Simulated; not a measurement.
# Cd4SnO2 at 2 levels of theory: results, times and hardware

The system is a crystal of composition Cd4SnO2. A run at the r²SCAN level (7 atoms, 6×8×8 k mesh) took 57 s, on 1 thread of an Intel Xeon 6975P-C (Granite Rapids). Every run below took under five minutes.

Cell: 7 atoms, space group Amm2, edges of 6.228, 5.423 and 5.423 Å, angles of 122°, 90° and 90°, 22.19 Å³ per atom. Single points with forces and stress, run with an electronic-structure code. Settings: a 6×8×8 k mesh; no spin polarisation. Each one ran with 1 thread of an Intel Xeon 6975P-C (Granite Rapids).
- PBE (plane waves to 420 eV with PAW; also bands on a path, DOS, Bader charges, populations and fields on a grid): 3.0 min; no gap, pressure 0.0 GPa, largest force 0.004 eV/Å
- r²SCAN (plane waves to 500 eV with PAW): 57 s; no gap, pressure −2.8 GPa, largest force 0.326 eV/Å

No cost ratio is given, since the runs differ in settings.

The r²SCAN run was launched with `dft run input.yaml --threads 1 --pin off --max-ram 2560MiB --backend cpu --events-out ev --progress --plain --runs-dir out`.

Times are wall-clock times, each measured once on a shared host, where other jobs can slow it. The times of the program are those of a development build of December 2026. The results hold for the settings shown, and need not be converged.
